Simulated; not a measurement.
# CHFNaSi at 2 levels of theory: results, times and hardware

CHFNaSi (SMILES FC=[Si][Na]) has 5 atoms, and is taken here as neutral and with spin multiplicity 2. A run at the r²SCAN-D4/def2-SVP level (66 basis functions) needed 4.8 s, on 1 thread of an Arm Neoverse V1. Every run below took under ten seconds.

Neighbour distances: Na–Si 2.74 Å, Si–C 1.77 Å, C–F 1.44 Å, C–H 1.08 Å. Single points, computed with an electronic-structure code. Settings: unrestricted. Each one ran with 1 thread of an Arm Neoverse V1.

| Method | Basis | Energy (hartree) | Wall time | Notes |
| --- | --- | --- | --- | --- |
| r²SCAN-D4 | def2-SVP (66 functions) | −589.87302 | 4.8 s | no search from other starts |
| HF | STO-3G (29 functions) | −581.33388 | 0.36 s |  |

No ratio is drawn from the two times, since the runs differ in settings. ⟨S²⟩ of the unrestricted determinant reaches 1.36, against 0.75 for a pure spin state.

The r²SCAN-D4/def2-SVP run was launched with `dft run input.yaml --threads 1 --pin off --max-ram 2610MiB --events-out events.jsonl --progress --plain --runs-dir runs`.

Times are wall-clock times, each measured once on a host shared with other jobs, which makes it rough. The times of the program are those of a development build of December 2026. Unless noted, its times include a search for a lower state from other starts. Results belong to these settings; their convergence is not shown here.
